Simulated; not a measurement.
How long does CCSD(T) take for C5H5BrS2?

C5H5BrS2 (SMILES CSc1ccc(Br)s1) has 13 atoms, and is taken here as neutral and with spin multiplicity 1. A run at the CCSD(T)/def2-SVP level (163 basis functions) finished in 69 s, on 4 threads of an Arm Neoverse V1. Every run below took under five minutes.

Neighbour distances: C–Br 1.86 Å, C–S 1.73 to 1.80 Å, C–C 1.37 to 1.42 Å, C–H 1.09 to 1.10 Å. Single points, computed with an electronic-structure code. Hardware for each run: 4 threads of an Arm Neoverse V1.

Method   Basis                       Energy (hartree)  Correlation energy (hartree)  Wall time  Notes
MP2      def2-TZVPP (357 functions)  −3561.22272       −1.43668                      17 s       24 frozen orbitals
CCSD(T)  def2-SVP (163 functions)    −3560.23216       −1.25732                      69 s       24 frozen orbitals

No ratio is drawn from the two times, since the runs differ in settings.

Another geometry was used too. Neighbour distances: C–Br 1.88 Å, C–S 1.73 to 1.81 Å, C–C 1.36 to 1.41 Å, C–H 1.07 to 1.09 Å. Single point, run with an electronic-structure code. Settings: def2-SVP (163 functions); no search from other starts. r²SCAN-D4 took 3.0 s on 4 threads of an Arm Neoverse V1. Result: energy −3563.18805 hartree.

The CCSD(T)/def2-SVP run was launched with:
    dft run input.yaml --threads 4 --pin off --max-ram 7830MiB --events-out events.jsonl --progress --plain --runs-dir runs

Times are wall-clock times, each measured once on a host shared with other jobs, which makes it rough. The program was a development build of December 2026, and later builds may differ in speed. Unless noted, its times include a search for a lower state from other starts. Results belong to these settings; their convergence is not shown here.
